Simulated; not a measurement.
# Timings for Si2H4O2ClF: r²SCAN50 and RPA@PBE

Si2H4O2ClF has 10 atoms, and is taken here with a charge of −1 and with spin multiplicity 2. A run at the RPA@PBE/cc-pVDZ level (116 basis functions) finished in 6.0 s, on 4 threads of an Arm Neoverse V2. Every run below took under ten seconds.

Neighbour distances include: Si–Cl 2.07 Å, Si–Si 2.33 Å, Si–F 1.60 Å, Si–O 1.62 to 1.63 Å. Single points, run with an electronic-structure code. Settings: unrestricted. Hardware for each run: 4 threads of an Arm Neoverse V2.
- r²SCAN50 (6-31G*, 104 functions; also forces): 7.0 s; energy −1291.70855 hartree
- RPA@PBE (cc-pVDZ, 116 functions; 18 frozen orbitals): 6.0 s; energy −1290.31562 hartree, correlation energy −1.39083 hartree

No cost ratio is given, since the runs differ in settings.

The RPA@PBE/cc-pVDZ run was launched with `dft run in.yaml --threads 4 --pin off --events-out ev --progress --plain --max-ram 10444MiB`.

Times are wall-clock times, each measured once on a shared host, where other jobs can slow it. The program was a development build of December 2026, and later builds may differ in speed. Unless noted, its times include a search for a lower state from other starts. Results belong to these settings; their convergence is not shown here.
